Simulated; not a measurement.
# The cost of calculations on GeH2Cl3F

GeH2Cl3F has 7 atoms, and is taken here as neutral and with spin multiplicity 1. A geometry optimisation at the PBE0/def2-SVP level (110 basis functions) needed 63 s, on 4 threads of an Intel Xeon Platinum 8259CL (Cascade Lake). Every run below took under five minutes.

Neighbour distances at the start: Ge–Cl 2.13 to 2.14 Å, Ge–H 1.54 Å, F–H 0.92 Å. No bond of normal length joins GeHCl3 and HF, which come within 1.87 Å. Geometry optimisation, computed with an electronic-structure code. Settings: def2-SVP (110 functions). PBE0 took 63 s on 4 threads of an Intel Xeon Platinum 8259CL (Cascade Lake). Result: energy −3557.19146 hartree, dipole 0.96 D.

Neighbour distances at the start: Ge–Cl 2.15 to 2.16 Å, Ge–H 1.54 Å, F–H 0.93 Å. No bond of normal length joins GeHCl3 and HF, which come within 1.87 Å. Geometry optimisation, run with an electronic-structure code. Settings: def2-SVP (110 functions). PBE-D4 took 22 s on 4 threads of an AMD EPYC 9R45 (Zen 5). Result: energy −3557.02666 hartree, dipole 0.89 D.

The PBE0 run was launched with `dft run input.yaml --threads 4 --pin off --max-ram 5120MiB --backend cpu --events-out ev --progress --plain --runs-dir out`.

Each time is the wall time of a single run on a host shared with other jobs, which makes it rough. The times of the program are those of a development build of December 2026. Unless noted, its times include a search for a lower state from other starts. The results hold for the settings shown, and need not be converged.
